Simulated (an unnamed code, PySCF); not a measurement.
How long does full CI take for AlH2?

AlH2 has 3 atoms, and is taken here with a charge of +1 and with spin multiplicity 1. A run at the full CI/aug-cc-pVTZ level (96 basis functions) needed 51 s in the unnamed code, on 1 thread of an Arm Neoverse V1. Every run below took under a minute.

Neighbour distances: Al–H 1.72 Å. Single points, run with the unnamed code.

Method          Basis                       Energy (hartree)  Correlation energy (hartree)  Wall time  Hardware                         Notes
PBE             aug-cc-pVTZ (96 functions)  −243.04750        –                             15 s       1 thread, Arm Neoverse V1        unrestricted
r²SCAN          aug-cc-pVTZ (96 functions)  −243.16064        –                             30 s       1 thread, Arm Neoverse V1        unrestricted; also forces
HF              aug-cc-pVTZ (96 functions)  −242.67808        –                             1.9 s      1 thread, Arm Neoverse V1        unrestricted
B3LYP           aug-cc-pVTZ (96 functions)  −243.21219        –                             15 s       1 thread, Arm Neoverse V1        unrestricted
PBE0            aug-cc-pVTZ (96 functions)  −243.03604        –                             1.9 s      1 thread, Arm Neoverse V1
ωB97M-V         aug-cc-pVTZ (96 functions)  −243.15588        –                             50 s       1 thread, Arm Neoverse V1        unrestricted; also forces
B2PLYP          aug-cc-pVTZ (96 functions)  −243.06449        –                             13 s       1 thread, Arm Neoverse V1        5 frozen orbitals; unrestricted
MP2             cc-pVDZ (28 functions)      −242.67544        −0.06339                      0.21 s     1 thread, Arm Neoverse V1        5 frozen orbitals; also forces
RPA@PBE         aug-cc-pVTZ (96 functions)  −242.81431        −0.15758                      20 s       1 thread, Arm Neoverse V1        5 frozen orbitals; unrestricted
SC-NEVPT2(2,2)  def2-mTZVP (28 functions)   −242.75194        –                             0.24 s     1 thread, Arm Neoverse V1
CCSD(T)         aug-cc-pVTZ (96 functions)  −242.73066        −0.10827                      11 s       1 thread, Arm Neoverse V1        5 frozen orbitals; also forces
CCSD(T)         def2-QZVPP (130 functions)  −242.73604        −0.10948                      31 s       1 thread, AMD EPYC 7R43 (Zen 3)  5 frozen orbitals
BCCD(T)         aug-cc-pVTZ (96 functions)  −242.73062        −0.10822                      7.5 s      1 thread, Arm Neoverse V1        5 frozen orbitals
CCSDT(Q)        aug-cc-pVTZ (96 functions)  −242.73161        −0.10921                      25 s       1 thread, Arm Neoverse V1        5 frozen orbitals
full CI         aug-cc-pVTZ (96 functions)  −242.73153        –                             51 s       1 thread, Arm Neoverse V1        5 frozen orbitals

At the same numerical settings on the same kind of machine, BCCD(T)/aug-cc-pVTZ took about 4.0 times as long as PBE0/aug-cc-pVTZ, CCSDT(Q)/aug-cc-pVTZ about 13 times and full CI/aug-cc-pVTZ about 27 times. No ratio to PBE0/aug-cc-pVTZ is drawn for the other higher levels, since the runs differ in hardware or settings. ⟨S²⟩ of the unrestricted determinant reaches 1.02, against 0.00 for a pure spin state. CCSDT(Q)/aug-cc-pVTZ lies 0.95 millihartree below CCSD(T)/aug-cc-pVTZ.

Another geometry was used too. Neighbour distances: Al–H 1.56 Å. Single points, computed with PySCF 2.14.0 (with in-house routines). Each run used 1 thread of an Arm Neoverse V1.

Method        Basis                        Energy (hartree)  Correlation energy (hartree)  HOMO–LUMO gap (eV)  Notes
HF            ma-def2-TZVP (53 functions)  −242.78486        –                             14.01               density fitting
ωB97X-D3(BJ)  def2-TZVP (49 functions)     −243.32465        –                             12.54               density fitting
MP2           ma-def2-TZVP (53 functions)  −242.84048        −0.05563                      –                   5 frozen orbitals
CCSD(T)       ma-def2-TZVP (53 functions)  −242.85891        −0.07406                      –                   5 frozen orbitals

No ratio to HF/ma-def2-TZVP is drawn for ωB97X-D3(BJ)/def2-TZVP, MP2/ma-def2-TZVP or CCSD(T)/ma-def2-TZVP, since the runs differ in settings. MP2/ma-def2-TZVP gives 75 % of the correlation energy of CCSD(T)/ma-def2-TZVP.

The full CI/aug-cc-pVTZ run was launched with:
    dft run in.yaml --threads 1 --pin off --events-out ev --progress --plain --max-ram 2393MiB

Each time is the wall time of a single run on a host shared with other jobs, which makes it rough. The unnamed code was a development build of December 2026, and later builds may differ in speed. Unless noted, its times include a search for a lower state from other starts. Results belong to these settings; their convergence is not shown here.
